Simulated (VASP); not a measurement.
# PdTl at 2 levels of theory: results, times and hardware

The system is a crystal of composition PdTl. A relaxation of cell and atoms at the r²SCAN level (2 atoms, 11×11×9 k mesh) needed 14 min in VASP, with 1 MPI rank on an Intel Xeon.

Starting cell: 2 atoms, space group P4/mmm, edges of 3.191, 3.191 and 3.827 Å, angles of 90°, 19.48 Å³ per atom. Relaxation of cell and atoms, run with VASP 6.6.1. Settings: plane waves to 550 eV with PAW (Pd, Tl_d); an 11×11×9 k mesh; no spin polarisation. r²SCAN took 14 min with 1 MPI rank on an Intel Xeon. Result: relaxed volume 19.13 Å³/atom, no gap.

The time of r²SCAN includes a first relaxation with PBE, which took 2.1 min.

Another cell: 2 atoms, space group P4/mmm, edges of 3.152, 3.152 and 3.781 Å, angles of 90°, 18.78 Å³ per atom. Single point with forces, stress and fields on a grid, computed with VASP 6.6.1. Settings: plane waves to 500 eV with PAW (Pd, Tl_d); an 8×8×7 k mesh; no spin polarisation. PBE took 12 s with 1 MPI rank on an Intel Xeon. Result: no gap, pressure 5.2 GPa.

Each step of the r²SCAN run was launched with `mpirun -np 1 vasp_std > vasp.out`.

Times are wall-clock times, each measured once on a shared host, where other jobs can slow it. Results belong to these settings; their convergence is not shown here.
